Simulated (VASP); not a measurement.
# UO3: results and run times by method

The system is a crystal of composition UO3. A run at the r²SCAN level (4 atoms, 8×8×8 k mesh) finished in 4.9 min in VASP, with 1 MPI rank on an Intel Xeon Platinum 8488C (Sapphire Rapids).

Cell: 4 atoms, space group Pm-3m, edges of 4.163 Å, angles of 90°, 18.04 Å³ per atom. Single points with fields on a grid, run with VASP 6.6.1. Settings: an 8×8×8 k mesh; no spin polarisation.
- LDA (plane waves to 600 eV with PAW (O, U)): 35 s with 1 MPI rank on an Intel Xeon 6975P-C (Granite Rapids); gap 1.62 eV, pressure −6.6 GPa
- PBE (plane waves to 600 eV with PAW (O, U)): 39 s with 1 MPI rank on an Intel Xeon 6975P-C (Granite Rapids); gap 1.67 eV, pressure −0.3 GPa
- r²SCAN (plane waves to 800 eV with PAW (O, U)): 4.9 min with 1 MPI rank on an Intel Xeon Platinum 8488C (Sapphire Rapids); gap 1.86 eV, pressure −3.0 GPa

No ratio to PBE is drawn for r²SCAN, since the runs differ in hardware and settings. The time of r²SCAN includes a first step with PBE, which took 90 s. A busy host probably lengthened the run of r²SCAN.

Each step of the r²SCAN run was launched with `mpirun -np 1 vasp_std > vasp.out`.

Times are wall-clock times, each measured once on a host shared with other jobs, which makes it rough. Gaps are read on the k mesh, which can miss the band edges. Results belong to these settings; their convergence is not shown here.
